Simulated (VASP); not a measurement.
# Timings for BaCdTe2: PBE and HSE06

The system is a crystal of composition BaCdTe2. A run at the HSE06 level (4 atoms, 4×4×4 k mesh) took 14 min in VASP, with 4 MPI ranks on an Intel Xeon Platinum 8488C (Sapphire Rapids).

Cell: 4 atoms, space group P4/mmm, edges of 4.725, 4.725 and 6.693 Å, angles of 90°, 37.36 Å³ per atom. Single points with forces and stress, run with VASP 6.6.1.

| Method | Basis | k mesh | Gap (eV) | Pressure (GPa) | Wall time | Hardware | Notes |
| --- | --- | --- | --- | --- | --- | --- | --- |
| PBE+SOC | PAW (Ba_sv, Cd, Te), 500 eV | 6×6×4 | – | 0.8 | 8.3 min | 1 MPI rank, Intel Xeon Platinum 8375C (Ice Lake) | noncollinear spin; also populations |
| HSE06 | PAW (Ba_sv, Cd, Te), 400 eV | 4×4×4 | none | −0.2 | 14 min | 4 MPI ranks, Intel Xeon Platinum 8488C (Sapphire Rapids) | no spin polarisation |

No cost ratio is given, since the runs differ in hardware and settings. The time of HSE06 includes a first step with PBE, which took 10 s.

Each step of the HSE06 run was launched with `mpirun -np 4 vasp_std > vasp.out`.

Each time is the wall time of a single run on a host shared with other jobs, which makes it rough. The results hold for the settings shown, and need not be converged.
